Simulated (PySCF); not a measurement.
What ωB97X-D and B3LYP cost for C8H14O

C8H14O (SMILES CC(CO)C1C2CCC21) has 23 atoms, and is taken here as neutral and with spin multiplicity 1. A run at the B3LYP/def2-SVP level (196 basis functions) needed 18 s in PySCF, on 1 thread of an Arm Neoverse V1. Every run below took under a minute.

Neighbour distances: C–O 1.41 Å, C–C 1.50 to 1.54 Å, O–H 0.96 Å, C–H 1.08 to 1.10 Å. NMR calculation, run with PySCF 2.14.0 (with in-house routines). Settings: 6-31G* (154 functions); density fitting. ωB97X-D took 34 s on 1 thread of an Arm Neoverse V1. Result: mean C shielding 168.2 ppm, mean H shielding 30.94 ppm, HOMO–LUMO gap 13.34 eV.

The geometry is the same as above. Single point, computed with PySCF 2.14.0 (with in-house routines). Settings: def2-SVP (196 functions); density fitting. B3LYP took 18 s on 1 thread of an Arm Neoverse V1. Result: energy −388.14809 hartree, HOMO–LUMO gap 8.31 eV, dipole 1.43 D.

Times are wall-clock times, each measured once on a host shared with other jobs, which makes it rough. The results hold for the settings shown, and need not be converged.
